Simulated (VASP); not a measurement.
# Timings for PuP: PBE, r²SCAN and more

The system is a crystal of composition PuP. A run at the r²SCAN level (2 atoms, 10×10×10 k mesh) finished in 6.3 min in VASP, with 1 MPI rank on an Intel Xeon Platinum 8375C (Ice Lake). Every run below took under ten minutes.

Cell: 2 atoms, space group Pm-3m, edges of 3.452 Å, angles of 90°, 20.58 Å³ per atom. Single points with populations, run with VASP 6.6.1. Settings: spin-polarised.
- PBE (plane waves to 500 eV with PAW (P, Pu); 6×6×6 mesh): 47 s with 1 MPI rank on an AMD EPYC 7R13 (Zen 3); no gap, pressure −3.8 GPa, net moment 4.98 μB
- PBEsol (plane waves to 500 eV with PAW (P, Pu); 6×6×6 mesh; also fields on a grid): 36 s with 1 MPI rank on an AMD EPYC 7R13 (Zen 3); no gap, pressure −9.2 GPa, net moment 4.93 μB
- r²SCAN (plane waves to 800 eV with PAW (P, Pu); 10×10×10 mesh): 6.3 min with 1 MPI rank on an Intel Xeon Platinum 8375C (Ice Lake); no gap, pressure 0.3 GPa, net moment 5.06 μB

No ratio to PBE is drawn for r²SCAN, since the runs differ in hardware and settings. The time of r²SCAN includes a first step with PBE, which took 79 s. A busy host probably lengthened the run of PBE.

Each step of the r²SCAN run was launched with `mpirun -np 1 vasp_std > vasp.out`.

Times are wall-clock times, each measured once on a host shared with other jobs, which makes it rough. Some runs may not have reached the lowest state. The results hold for the settings shown, and need not be converged.
